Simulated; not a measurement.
# GeSbH3F2 at 2 levels of theory: results, times and hardware

GeSbH3F2 (SMILES [F][GeH-][SbH2+][F]) has 7 atoms, and is taken here as neutral and with spin multiplicity 1. A run at the r²SCAN-D4/def2-SVP level (101 basis functions) took 3.0 s, on 1 thread of an Intel Xeon Platinum 8259CL (Cascade Lake). Every run below took under ten seconds.

Neighbour distances include: Ge–Sb 2.95 Å, Sb–F 1.98 Å, Ge–F 1.81 Å, Sb–H 1.69 Å. Single points, computed with an electronic-structure code. Hardware for each run: 1 thread of an Intel Xeon Platinum 8259CL (Cascade Lake).

| Method | Basis | Energy (hartree) | HOMO–LUMO gap (eV) | Wall time | Notes |
| --- | --- | --- | --- | --- | --- |
| r²SCAN-D4 | def2-SVP (101 functions) | −2518.31384 | 3.21 | 3.0 s | no search from other starts; core potential |
| HF | STO-3G (58 functions) | −8500.84270 | – | 1.2 s |  |

No ratio is drawn from the two times, since the runs differ in settings.

The r²SCAN-D4/def2-SVP run was launched with `dft run input.yaml --threads 1 --pin off --max-ram 2610MiB --events-out events.jsonl --progress --plain --runs-dir runs`.

Times are wall-clock times, each measured once on a host shared with other jobs, which makes it rough. The times of the program are those of a development build of December 2026. Unless noted, its times include a search for a lower state from other starts. Results belong to these settings; their convergence is not shown here.
